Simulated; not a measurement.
# The cost of calculations on Na5Li3S4

The system is a periodic cell of composition Na5Li3S4. A run at the HSE06 level (96 atoms, 1×1×1 k mesh) finished in 26 s, on one NVIDIA GB200 GPU and 8 threads of an Arm Neoverse V2. Every run below took under a minute.

Cell: 96 atoms, space group P1, edges of 12.482 Å, angles of 90°, 20.26 Å³ per atom. Single points with forces, populations and analysis of states, run with an electronic-structure code. Settings: a 1×1×1 k mesh; no spin polarisation. Hardware for each run: one NVIDIA GB200 GPU and 8 threads of an Arm Neoverse V2.
- r²SCAN (plane waves to 500 eV with PAW): 4.7 s; gap 3.45 eV, largest force 0.048 eV/Å
- HSE06 (plane waves to 420 eV with PAW): 26 s; gap 3.89 eV, largest force 0.042 eV/Å

No cost ratio is given, since the runs differ in settings.

The HSE06 run was launched with `dft run in.yaml --threads 8 --pin off --max-ram 118750MiB --runs-dir r --events-out ev --progress --plain --backend cuda --devices 0, --max-vram 170GiB`.

Each time is the wall time of a single run on a shared host, where other jobs can slow it. Other jobs may have used the GPU too. The times of the program are those of a development build of December 2026. Gaps are read on the k mesh, which can miss the band edges. Results belong to these settings; their convergence is not shown here.
